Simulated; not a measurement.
Ni5O6 at 3 levels of theory: results, times and hardware

The system is a crystal of composition Ni5O6. A run at the r²SCAN level (11 atoms, 4×4×4 k mesh) finished in 81 s, on 2 threads of an Intel Xeon Platinum 8259CL (Cascade Lake). Every run below took under five minutes.

Cell: 11 atoms, space group C2/m, edges of 5.027, 5.027 and 5.056 Å, angles of 100.3°, 100.3° and 119.3°, 9.48 Å³ per atom. Single points with forces, stress and populations, run with an electronic-structure code. Settings: spin-polarised.

Method  Basis        k mesh  Gap (eV)  Pressure (GPa)  Largest force (eV/Å)  Net moment (μB)  Wall time  Hardware
PBE     PAW, 420 eV  4×4×4   none      3.8             0.404                 3.02             84 s       4 threads, Arm Neoverse V1
PBEsol  PAW, 420 eV  8×8×8   none      −6.9            0.710                 0.00             3.4 min    2 threads, Arm Neoverse V1
r²SCAN  PAW, 500 eV  4×4×4   none      −0.1            0.060                 8.00             81 s       2 threads, Intel Xeon Platinum 8259CL (Cascade Lake)

No ratio to PBE is drawn for r²SCAN, since the runs differ in hardware and settings.

The r²SCAN run was launched with:
    dft run input.yaml --threads 2 --pin off --max-ram 5120MiB --backend cpu --events-out ev --progress --plain --runs-dir out

Times are wall-clock times, each measured once on a host shared with other jobs, which makes it rough. The times of the program are those of a development build of December 2026. With spin, its times can include a search for a lower state. Some runs may not have reached the lowest state. Results belong to these settings; their convergence is not shown here.
